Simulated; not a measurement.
# Timings for CHSiTe: PBE and PBE0

CHSiTe has 4 atoms, and is taken here as neutral and with spin multiplicity 2. A geometry optimisation at the PBE0-D4/def2-TZVP level (124 basis functions) finished in 1.8 min, on 2 threads of an Intel Xeon 6975P-C (Granite Rapids). Every run below took under five minutes.

Neighbour distances at the start: Si–Te 2.49 Å, Si–C 1.74 Å, Te–H 1.69 Å. Geometry optimisation, run with an electronic-structure code. Settings: def2-TZVP (124 functions); unrestricted; core potential. PBE0-D4 took 1.8 min on 2 threads of an Intel Xeon 6975P-C (Granite Rapids). Result: energy −595.96139 hartree, dipole 1.52 D.

Neighbour distances at the start: Si–Te 2.28 Å, Si–C 1.68 Å, Te–H 1.69 Å. Geometry optimisation, computed with an electronic-structure code. Settings: def2-SVP (63 functions); unrestricted; core potential. PBE-D4 took 15 s on 2 threads of an Intel Xeon 6975P-C (Granite Rapids). Result: energy −595.69779 hartree, dipole 3.60 D.

The PBE0-D4/def2-TZVP run was launched with `dft run in.yaml --threads 2 --pin off --events-out ev --progress --plain --max-ram 4352MiB`.

Times are wall-clock times, each measured once on a host shared with other jobs, which makes it rough. The times of the program are those of a development build of December 2026. Unless noted, its times include a search for a lower state from other starts. The results hold for the settings shown, and need not be converged.
